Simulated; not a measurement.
# Timings for C2H8B2O: r²SCAN, CCSD(T) and more

C2H8B2O (SMILES BOB(C)C) has 13 atoms, and is taken here as neutral and with spin multiplicity 1. A run at the CCSD(T)/def2-SVP level (110 basis functions) needed 15 s, on 2 threads of an Intel Xeon at 2.5 GHz (Skylake/Cascade Lake).

Neighbour distances: B–O 1.33 to 1.36 Å, B–C 1.58 Å, C–H 1.10 Å, B–H 1.20 Å. Single points, run with an electronic-structure code. Each run used 2 threads of an Intel Xeon at 2.5 GHz (Skylake/Cascade Lake).

| Method | Basis | Energy (hartree) | Correlation energy (hartree) | HOMO–LUMO gap (eV) | Dipole (D) | Wall time | Notes |
| --- | --- | --- | --- | --- | --- | --- | --- |
| PBE0 | def2-TZVPD (260 functions) | −205.86000 | – | 7.86 | 0.93 | 17 s | also forces |
| MP2 | def2-TZVPP (267 functions) | −205.59209 | −0.78719 | – | – | 11 s | 5 frozen orbitals |
| CCSD(T) | def2-SVP (110 functions) | −205.28958 | −0.71432 | – | – | 15 s | 5 frozen orbitals |

No ratio to PBE0/def2-TZVPD is drawn for MP2/def2-TZVPP or CCSD(T)/def2-SVP, since the runs differ in settings.

Another geometry was used too. Neighbour distances: B–O 1.30 to 1.31 Å, B–C 1.60 Å, C–H 1.09 Å, B–H 1.18 Å. Single point, computed with an electronic-structure code. Settings: def2-SVP (110 functions); no search from other starts. r²SCAN-D4 took 3.6 s on 2 threads of an Intel Xeon at 2.5 GHz (Skylake/Cascade Lake). Result: energy −205.75646 hartree.

The CCSD(T)/def2-SVP run was launched with `dft run input.yaml --threads 2 --pin off --max-ram 4350MiB --events-out events.jsonl --progress --plain --runs-dir runs`.

Times are wall-clock times, each measured once on a shared host, where other jobs can slow it. The times of the program are those of a development build of December 2026. Unless noted, its times include a search for a lower state from other starts. Results belong to these settings; their convergence is not shown here.
